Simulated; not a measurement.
# What PBE and CCSD(T) cost for CH7AlSi

CH7AlSi has 10 atoms, and is taken here with a charge of +1 and with spin multiplicity 2. A run at the CCSD(T)/def2-TZVPP level (213 basis functions) took 4.8 min, on 2 threads of an Intel Xeon 6975P-C (Granite Rapids). Every run below took under five minutes.

Neighbour distances include: Si–C 1.87 Å, Al–C 1.95 Å, Si–H 1.49 Å, Al–H 1.59 Å. Single points, run with an electronic-structure code. Settings: unrestricted. Hardware for each run: 2 threads of an Intel Xeon 6975P-C (Granite Rapids).

| Method | Basis | Energy (hartree) | Correlation energy (hartree) | Wall time | Notes |
| --- | --- | --- | --- | --- | --- |
| PBE-D4 | def2-TZVPP (213 functions) | −573.53792 | – | 7.5 s |  |
| r²SCAN-D4 | def2-TZVPP (213 functions) | −573.80692 | – | 12 s |  |
| B3LYP-D4 | def2-TZVPP (213 functions) | −573.94882 | – | 8.5 s |  |
| PBE0-D4 | def2-TZVPP (213 functions) | −573.59436 | – | 8.5 s |  |
| ωB97M-V | def2-TZVPP (213 functions) | −573.79641 | – | 20 s |  |
| B2PLYP | def2-TZVPP (213 functions) | −573.59630 | – | 14 s | 11 frozen orbitals |
| MP2 | def2-QZVPP (407 functions) | −572.86762 | −0.37600 | 68 s | 11 frozen orbitals |
| CCSD(T) | def2-TZVPP (213 functions) | −572.89692 | −0.42442 | 4.8 min | 11 frozen orbitals |

No ratio to PBE-D4/def2-TZVPP is drawn for the higher levels, because of different settings or searches for a lower state.

The CCSD(T)/def2-TZVPP run was launched with `dft run in.yaml --threads 2 --pin off --events-out ev --progress --plain --max-ram 4352MiB`.

Times are wall-clock times, each measured once on a host shared with other jobs, which makes it rough. The program was a development build of December 2026, and later builds may differ in speed. Unless noted, its times include a search for a lower state from other starts. The results hold for the settings shown, and need not be converged.
